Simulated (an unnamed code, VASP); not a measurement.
# The cost of calculations on PbSe

The system is a crystal of composition PbSe. A relaxation of cell and atoms at the r²SCAN+rVV10 level (2 atoms, 6×6×6 k mesh) finished in 51 s in the unnamed code, on 2 threads of an Arm Neoverse V1.

Starting cell: 2 atoms, space group R3m, edges of 5.393 Å, angles of 45.5°, 36.42 Å³ per atom. Relaxation of cell and atoms, run with the unnamed code. Settings: plane waves to 500 eV with PAW; a 6×6×6 k mesh; no spin polarisation. r²SCAN+rVV10 took 51 s on 2 threads of an Arm Neoverse V1. Result: relaxed volume 36.69 Å³/atom, gap 0.99 eV.

Starting cell: 2 atoms, space group R3m, edges of 4.423 Å, angles of 58.5°, 29.52 Å³ per atom. Relaxation of cell and atoms, run with VASP 6.6.1. Settings: plane waves to 600 eV with PAW (Pb_d, Se); a 6×6×6 k mesh; no spin polarisation; PBE. Result: relaxed volume 30.15 Å³/atom, gap 0.48 eV.

The r²SCAN+rVV10 run was launched with `dft run input.yaml --threads 2 --pin off --max-ram 2211MiB --backend cpu --events-out ev --progress --plain --runs-dir out`.

Each time is the wall time of a single run on a host shared with other jobs, which makes it rough. The unnamed code was a development build of December 2026, and later builds may differ in speed. Gaps are read on the k mesh, which can miss the band edges. The results hold for the settings shown, and need not be converged.
